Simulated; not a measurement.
How long does HSE06 take for In2AsN?

The system is a crystal of composition In2AsN. A run at the HSE06 level (8 atoms, 4×4×2 k mesh) took 2.6 min, on 4 threads of an Arm Neoverse V2. Every run below took under five minutes.

Cell: 8 atoms, space group Cm, edges of 6.746, 6.746 and 6.812 Å, angles of 100.4°, 100.4° and 33.7°, 21.13 Å³ per atom. Single points with forces, stress and bands on a path, run with an electronic-structure code. Settings: no spin polarisation. Hardware for each run: 4 threads of an Arm Neoverse V2.

Method  Basis        k mesh  Gap (eV)  Pressure (GPa)  Largest force (eV/Å)  Wall time  Notes
PBE     PAW, 420 eV  8×8×4   none      2.8             0.065                 24 s
r²SCAN  PAW, 500 eV  8×8×4   none      0.0             0.022                 43 s       also fields on a grid
HSE06   PAW, 420 eV  4×4×2   none      −0.4            0.113                 2.6 min

No ratio to PBE is drawn for r²SCAN or HSE06, since the runs differ in settings.

Starting cell: 8 atoms, space group Cm, edges of 7.644, 7.644 and 6.889 Å, angles of 118°, 118° and 30.1°, 22.03 Å³ per atom. Relaxation of cell and atoms, run with an electronic-structure code. Settings: plane waves to 500 eV with PAW; a 6×6×4 k mesh; no spin polarisation. r²SCAN took 4.6 min on 4 threads of an Intel Xeon at 2.5 GHz (Skylake/Cascade Lake). Result: relaxed volume 21.27 Å³/atom, no gap.

The HSE06 run was launched with:
    dft run input.yaml --threads 4 --pin off --max-ram 6451MiB --backend cpu --events-out ev --progress --plain --runs-dir out

Times are wall-clock times, each measured once on a host shared with other jobs, which makes it rough. The times of the program are those of a development build of December 2026. The 4×4×2 mesh is coarse, and a denser one would cost more. The results hold for the settings shown, and need not be converged.
